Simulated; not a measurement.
# CH2F2Si at 11 levels of theory: results, times and hardware

CH2F2Si has 6 atoms, and is taken here as neutral and with spin multiplicity 1. A run at the CCSD(T)/def2-SVP level (70 basis functions) took 2.5 s, on 1 thread of an Arm Neoverse V2. Every run below took under ten seconds.

Neighbour distances: Si–F 1.60 Å, Si–C 1.68 Å, C–H 1.09 Å. Single points, run with an electronic-structure code. Settings: def2-SVP (70 functions). Each one ran with 1 thread of an Arm Neoverse V2.

| Method | Energy (hartree) | Correlation energy (hartree) | Wall time | Notes |
| --- | --- | --- | --- | --- |
| BLYP | −528.22026 | – | 1.1 s |  |
| PBE | −527.86669 | – | 1.0 s |  |
| r²SCAN | −528.12398 | – | 2.5 s |  |
| HF | −526.60389 | – | 0.40 s |  |
| B3LYP | −528.27506 | – | 1.5 s |  |
| PBE0-D4 | −527.89891 | – | 1.4 s |  |
| ωB97M-V | −528.16961 | – | 6.9 s |  |
| B2PLYP | −527.94195 | – | 2.3 s | 8 frozen orbitals |
| MP2 | −527.20036 | −0.59647 | 0.50 s | 8 frozen orbitals |
| RPA@PBE | −527.47154 | −0.90788 | 2.0 s | 8 frozen orbitals |
| CCSD(T) | −527.23504 | −0.63115 | 2.5 s | 8 frozen orbitals |

On like hardware and at like settings, ωB97M-V took about 6.7 times as long as PBE, B2PLYP about 2.2 times and RPA@PBE about 1.9 times. No ratio to PBE is drawn for MP2 or CCSD(T), because of different settings or a very short run. MP2 gives 95 % of the correlation energy of CCSD(T).

The CCSD(T) run was launched with `dft run molecule.yaml --threads 1 --pin off --max-ram 3480MiB --events-out events.jsonl --progress --plain --runs-dir runs`.

Times are wall-clock times, each measured once on a shared host, where other jobs can slow it. The program was a development build of December 2026, and later builds may differ in speed. Unless noted, its times include a search for a lower state from other starts. The results hold for the settings shown, and need not be converged.
